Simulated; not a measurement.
# The cost of calculations on C3H8OSi

C3H8OSi (SMILES C1CO[SiH2]C1) has 13 atoms, and is taken here as neutral and with spin multiplicity 1. A run at the CCSD(T)/def2-TZVPP level (278 basis functions) needed 3.9 min, on 4 threads of an Arm Neoverse V1. Every run below took under five minutes.

Neighbour distances include: Si–O 1.66 Å, Si–C 1.88 Å, C–O 1.42 Å, C–C 1.53 to 1.54 Å. Single points, computed with an electronic-structure code. Each one ran with 4 threads of an Arm Neoverse V1.

| Method | Basis | Energy (hartree) | Correlation energy (hartree) | HOMO–LUMO gap (eV) | Dipole (D) | Wall time | Notes |
| --- | --- | --- | --- | --- | --- | --- | --- |
| BLYP-D4 | def2-TZVPP (278 functions) | −483.90226 | – | 6.06 | – | 2.4 s |  |
| revPBE-D4 | def2-TZVPP (278 functions) | −483.87563 | – | 6.08 | – | 2.6 s |  |
| B97M-V | def2-TZVPP (278 functions) | −483.87749 | – | 6.68 | – | 12 s |  |
| r²SCAN-D4 | def2-TZVPP (278 functions) | −483.83490 | – | 6.78 | 1.87 | 6.5 s | also forces |
| HSE06-D4 | def2-TZVPP (278 functions) | −483.61206 | – | 7.60 | – | 4.0 s |  |
| PBE0-D4 | def2-TZVPP (278 functions) | −483.63019 | – | 8.38 | – | 3.6 s |  |
| ωB97X-V | def2-TZVPP (278 functions) | −483.87022 | – | 12.80 | – | 9.5 s |  |
| B2PLYP | def2-TZVPP (278 functions) | −483.68713 | – | – | – | 7.0 s | 9 frozen orbitals |
| MP2 | def2-QZVPP (538 functions) | −483.13125 | −0.92995 | – | – | 31 s | 9 frozen orbitals |
| RPA@PBE | def2-TZVPP (278 functions) | −483.57378 | −1.44894 | – | – | 7.0 s | 9 frozen orbitals |
| CCSD(T) | def2-TZVPP (278 functions) | −483.13448 | −0.95152 | – | – | 3.9 min | 9 frozen orbitals |

With matching settings and hardware, B2PLYP/def2-TZVPP took about 3.0 times as long as BLYP-D4/def2-TZVPP, RPA@PBE/def2-TZVPP about 3.0 times and CCSD(T)/def2-TZVPP about 98 times. No ratio to BLYP-D4/def2-TZVPP is drawn for r²SCAN-D4/def2-TZVPP or MP2/def2-QZVPP, since the runs differ in settings.

The CCSD(T)/def2-TZVPP run was launched with `dft run in.yaml --threads 4 --pin off --events-out ev --progress --plain --max-ram 10444MiB`.

Each time is the wall time of a single run on a shared host, where other jobs can slow it. The times of the program are those of a development build of December 2026. Unless noted, its times include a search for a lower state from other starts. The results hold for the settings shown, and need not be converged.
